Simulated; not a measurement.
# Timings for C4H13AlO3Zn: PBE, CCSD(T) and more

C4H13AlO3Zn has 22 atoms, and is taken here as neutral and with spin multiplicity 1. A run at the CCSD(T)/def2-TZVPP level finished in 58 s, on one NVIDIA H100 GPU and 4 threads of an AMD EPYC 7R13 (Zen 3). Every run below took under a minute.

Neighbour distances include: Zn–O 2.02 Å, Zn–C 1.96 to 2.19 Å, Al–O 1.70 Å, C–C 1.53 Å. The geometry comes from a search for a transition state. Single points, run with an electronic-structure code. Settings: def2-TZVPP. Each run used one NVIDIA H100 GPU and 4 threads of an AMD EPYC 7R13 (Zen 3).

| Method | Energy (hartree) | Dipole (D) | Wall time | Notes |
| --- | --- | --- | --- | --- |
| PBE-D4 | −2407.20256 | 0.66 | 2.3 s | also forces |
| r²SCAN-D4 | −2407.81804 | 0.71 | 2.6 s | also forces |
| B3LYP-D4 | −2408.17102 | 0.75 | 2.5 s | also forces |
| PBE0-D4 | −2407.26590 | 0.75 | 2.5 s | also forces |
| ωB97M-V | −2407.77952 | 0.78 | 3.9 s | also forces |
| B2PLYP | −2407.46437 | – | 3.2 s |  |
| MP2 | −2406.02134 | – | 2.1 s |  |
| CCSD(T) | −2406.06824 | – | 58 s |  |

No ratio to PBE-D4 is drawn for the higher levels, because of different settings or a GPU on a shared host.

Each time is the wall time of a single run on a host shared with other jobs, which makes it rough. Other jobs may have used the GPU too. The times of the program are those of a development build of December 2026. Unless noted, its times include a search for a lower state from other starts. Results belong to these settings; their convergence is not shown here.
